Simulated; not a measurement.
# TaMo17HS36: results and run times by method

The system is a supercell of composition TaMo17HS36 with a charge of −1 per cell. A run at the HSE06 level (55 atoms, 1×1×1 shifted k mesh) finished in 66 s, on one NVIDIA H100 GPU and 2 threads of an AMD EPYC 7R13 (Zen 3), building on an earlier run. Every run below took under five minutes.

Cell: 55 atoms, edges of 9.367, 9.367 and 12.083 Å, angles of 90°, 90° and 120°, 16.69 Å³ per atom. Single points with forces, computed with an electronic-structure code. Settings: a 1×1×1 shifted k mesh; spin-polarised; total moment held. Each one ran with one NVIDIA H100 GPU and 2 threads of an AMD EPYC 7R13 (Zen 3).
- PBE (plane waves to 550 eV with PAW (an earlier set)): 4.5 s; gap 0.09 eV, largest force 0.019 eV/Å, net moment 1.00 μB
- r²SCAN (plane waves to 500 eV with PAW (an earlier set)): 16 s; gap 0.15 eV, largest force 0.248 eV/Å, net moment 1.00 μB
- HSE06 (plane waves to 420 eV with PAW (an earlier set); started from an earlier run; also populations, field gradients and analysis of states): 66 s; largest force 0.581 eV/Å

No ratio to PBE is drawn for r²SCAN or HSE06, since the runs differ in settings. At one k point in this cell, the results of HSE06 may be off.

Times are wall-clock times, each measured once on a host shared with other jobs, which makes it rough. Other jobs may have used the GPU too. The times of the program are those of a development build of December 2026. With spin, its times can include a search for a lower state. Gaps lie between the cell's highest filled and lowest empty level on the k mesh. The 1×1×1 mesh is coarse, and a denser one would cost more. Results belong to these settings; their convergence is not shown here.
